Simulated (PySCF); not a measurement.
# How long does PBE0 take for C4H10S?

C4H10S has 15 atoms, and is taken here with a charge of −1 and with spin multiplicity 2. A run at the PBE0-D3(BJ)/ma-def2-TZVP level (241 basis functions) finished in 32 s in PySCF, on 1 thread of an Arm Neoverse V1.

Neighbour distances: C–S 1.82 Å, C–C 1.51 Å, C–H 1.10 Å. Single points, run with PySCF 2.14.0 (with in-house routines). Settings: ma-def2-TZVP (241 functions); unrestricted; density fitting. Each run used 1 thread of an Arm Neoverse V1.

| Method | Energy (hartree) | Wall time |
| --- | --- | --- |
| OPBE | −556.59337 | 50 s |
| PBE0-D3(BJ) | −556.35385 | 32 s |

On like hardware and at like settings, PBE0-D3(BJ) took about 0.65 times as long as OPBE. A ratio under one can come from fewer iterations or a quieter host. The highest filled level lies above zero in at least one run, where the extra charge is then held only by the finite basis.

Each time is the wall time of a single run on a host shared with other jobs, which makes it rough. The results hold for the settings shown, and need not be converged.
